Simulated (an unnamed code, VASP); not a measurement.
# How long does HSE06 take for Ca6F12?

The system is a slab of composition Ca6F12. A run at the HSE06 level (18 atoms, 4×4×1 k mesh) needed 9.2 s in the unnamed code, on one NVIDIA GB200 GPU and 8 threads of an Arm Neoverse V2.

Cell: 18 atoms, edges of 3.833, 3.833 and 30.215 Å, angles of 90°, 90° and 120°. Single point with forces, populations and analysis of states, run with the unnamed code. Settings: plane waves to 420 eV with PAW; a 4×4×1 k mesh; no spin polarisation. HSE06 took 9.2 s on one NVIDIA GB200 GPU and 8 threads of an Arm Neoverse V2. Result: gap 8.65 eV, largest force 0.103 eV/Å.

The cell is the same as above. Single point with forces, stress and fields on a grid, computed with VASP 6.6.1. Settings: plane waves to 520 eV with PAW (Ca_sv, F); a 6×6×1 k mesh; no spin polarisation; PBEsol. Result: gap 6.86 eV, largest force 0.029 eV/Å.

The HSE06 run was launched with `dft run in.yaml --threads 8 --pin off --max-ram 118750MiB --runs-dir r --events-out ev --progress --plain --backend cuda --devices 0, --max-vram 170GiB`.

Each time is the wall time of a single run on a shared host, where other jobs can slow it. Other jobs may have used the GPU too. The unnamed code was a development build of December 2026, and later builds may differ in speed. Gaps lie between the cell's highest filled and lowest empty level on the k mesh. Results belong to these settings; their convergence is not shown here.
